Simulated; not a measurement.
# CH5FGeO2: results and run times by method

CH5FGeO2 has 10 atoms, and is taken here with a charge of +1 and with spin multiplicity 2. A run at the PBE0/def2-TZVPD level (256 basis functions) took 56 s, on 2 threads of an Intel Xeon at 2.5 GHz (Skylake/Cascade Lake). Every run below took under a minute.

Neighbour distances include: Ge–F 1.74 Å, Ge–O 1.76 Å, Ge–C 1.91 Å, O–H 0.96 Å. Single point, computed with an electronic-structure code. Settings: def2-TZVPD (256 functions); unrestricted. PBE0 took 56 s on 2 threads of an Intel Xeon at 2.5 GHz (Skylake/Cascade Lake). Result: energy −2367.67898 hartree.

Another geometry was used too. Neighbour distances include: Ge–F 1.72 Å, Ge–O 1.67 to 1.76 Å, Ge–C 1.93 Å, O–H 0.99 Å. The geometry need not be a minimum. Single point with forces, computed with an electronic-structure code. Settings: 6-31G (73 functions); unrestricted. LDA took 1.1 s on 4 threads of an Intel Xeon 6975P-C (Granite Rapids). Result: energy −2362.41365 hartree.

The PBE0/def2-TZVPD run was launched with `dft run input.yaml --threads 2 --pin off --max-ram 4350MiB --events-out events.jsonl --progress --plain --runs-dir runs`.

Each time is the wall time of a single run on a shared host, where other jobs can slow it. The times of the program are those of a development build of December 2026. Unless noted, its times include a search for a lower state from other starts. The results hold for the settings shown, and need not be converged.
